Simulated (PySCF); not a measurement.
# How long does TPSSh take for CNO3W?

CNO3W has 6 atoms, and is taken here with a charge of −1 and with spin multiplicity 1. A run at the TPSSh level (102 basis functions) took 14 s in PySCF, on 2 threads of an Intel Xeon at 2.7 GHz, building on an earlier run. Every run below took under a minute.

Neighbour distances: W–O 1.76 Å, W–C 2.16 Å, C–N 1.18 Å. Single points with forces, run with PySCF 2.14.0. Settings: W def2-SVP with ECP60, O def2-SVP, C def2-SVP, N def2-SVP (102 functions); density fitting; started from an earlier run. Each one ran with 2 threads of an Intel Xeon at 2.7 GHz.
- BP86: 9.3 s; energy −385.76230 hartree, HOMO–LUMO gap 3.91 eV
- HF: 3.9 s; energy −383.17996 hartree, HOMO–LUMO gap 13.67 eV
- TPSSh: 14 s; energy −385.61202 hartree, HOMO–LUMO gap 5.02 eV
- ωB97X: 13 s; energy −385.52590 hartree, HOMO–LUMO gap 10.79 eV

No ratio to BP86 is drawn for TPSSh or ωB97X, because of a start from an earlier run.

The TPSSh run was launched with `OMP_NUM_THREADS=2 python run.py`.

Times are wall-clock times, each measured once on a host shared with other jobs, which makes it rough. Results belong to these settings; their convergence is not shown here.
